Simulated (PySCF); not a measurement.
TbF2 at 2 levels of theory: results, times and hardware

TbF2 has 3 atoms, and is taken here with a charge of +2 and with spin multiplicity 1. A run at the B3LYP level (58 basis functions) took 1.3 s in PySCF, on 2 threads of an Arm Neoverse V2, building on an earlier run. Every run below took under ten seconds.

Neighbour distances: Tb–F 1.84 Å. Single points with forces, computed with PySCF 2.14.0. Settings: Tb lcecp-2-SVP with ECP53, F def2-SVP (58 functions); density fitting; 7 f electrons in the core, outside the multiplicity; started from an earlier run. Hardware for each run: 2 threads of an Arm Neoverse V2.

Method  Energy (hartree)  HOMO–LUMO gap (eV)  Wall time
M06-L   −242.16896        6.50                1.8 s
B3LYP   −242.18913        7.65                1.3 s

No ratio is drawn from the two times, because of a start from an earlier run.

The B3LYP run was launched with:
    OMP_NUM_THREADS=2 python run.py

Times are wall-clock times, each measured once on a host shared with other jobs, which makes it rough. Results belong to these settings; their convergence is not shown here.
